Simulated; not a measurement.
# C10H9FRu at 6 levels of theory: results, times and hardware

C10H9FRu has 21 atoms, and is taken here with a charge of +1 and with spin multiplicity 4, which need not be its ground state. A run at the MP2/def2-SVP level (230 basis functions) needed 16 s, on 4 threads of an Intel Xeon Platinum 8488C (Sapphire Rapids), building on an earlier run.

Neighbour distances: Ru–C 2.19 to 2.50 Å, C–F 1.31 Å, C–C 1.41 to 1.45 Å, C–H 1.09 Å. Single points, computed with an electronic-structure code. Settings: unrestricted; no search from other starts; core potential; started from an earlier run. Each one ran with 4 threads of an Intel Xeon Platinum 8488C (Sapphire Rapids).

| Method | Basis | Energy (hartree) | Correlation energy (hartree) | Wall time | Notes |
| --- | --- | --- | --- | --- | --- |
| PBE-D4 | def2-TZVP (435 functions) | −580.60018 | – | 13 s |  |
| B97M-V | def2-TZVP (435 functions) | −581.12618 | – | 45 s |  |
| r²SCAN-D4 | def2-TZVP (435 functions) | −580.93035 | – | 28 s |  |
| PBE0-D4 | def2-TZVP (435 functions) | −580.58853 | – | 31 s |  |
| PBE-QIDH | def2-TZVP (435 functions) | −580.38471 | – | 74 s | 11 frozen orbitals |
| MP2 | def2-SVP (230 functions) | −578.70680 | −1.89904 | 16 s | 11 frozen orbitals |

No ratio to PBE-D4/def2-TZVP is drawn for the higher levels, because of different settings or a start from an earlier run. ⟨S²⟩ of the unrestricted determinant reaches 3.94, against 3.75 for a pure spin state.

The MP2/def2-SVP run was launched with `dft run in.yaml --threads 4 --pin off --events-out ev --progress --plain --max-ram 6963MiB`.

Times are wall-clock times, each measured once on a shared host, where other jobs can slow it. The program was a development build of December 2026, and later builds may differ in speed. The results hold for the settings shown, and need not be converged.
